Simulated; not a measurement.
# What PBE and CCSD(T) cost for C4H7N

C4H7N has 12 atoms, and is taken here with a charge of +1 and with spin multiplicity 2. A run at the CCSD(T)/cc-pVDZ level (105 basis functions) took 2.0 min, on 1 thread of an Intel Xeon Platinum 8488C (Sapphire Rapids). Every run below took under five minutes.

Neighbour distances: C–N 1.39 Å, C–C 1.33 to 1.46 Å, N–H 1.01 Å, C–H 1.08 to 1.09 Å. Single points, run with an electronic-structure code. Settings: cc-pVDZ (105 functions); unrestricted. Each one ran with 1 thread of an Intel Xeon Platinum 8488C (Sapphire Rapids).

| Method | Energy (hartree) | Correlation energy (hartree) | Wall time | Notes |
| --- | --- | --- | --- | --- |
| PBE | −210.78844 | – | 11 s |  |
| SVWN5 | −209.13835 | – | 6.0 s |  |
| r²SCAN | −210.94443 | – | 18 s |  |
| HF | −209.72006 | – | 10 s |  |
| B3LYP | −211.06957 | – | 14 s |  |
| CAM-B3LYP | −210.94076 | – | 17 s |  |
| PBE0 | −210.81309 | – | 14 s |  |
| MP2 | −210.37455 | −0.65449 | 7.5 s | 5 frozen orbitals |
| CCSD(T) | −210.46072 | −0.74066 | 2.0 min | 5 frozen orbitals |

No ratio to PBE is drawn for the higher levels, because of different settings or searches for a lower state. MP2 gives 88 % of the correlation energy of CCSD(T).

The CCSD(T) run was launched with `dft run molecule.yaml --threads 1 --pin off --max-ram 2610MiB --events-out events.jsonl --progress --plain --runs-dir runs`.

Times are wall-clock times, each measured once on a shared host, where other jobs can slow it. The times of the program are those of a development build of December 2026. Unless noted, its times include a search for a lower state from other starts. The results hold for the settings shown, and need not be converged.
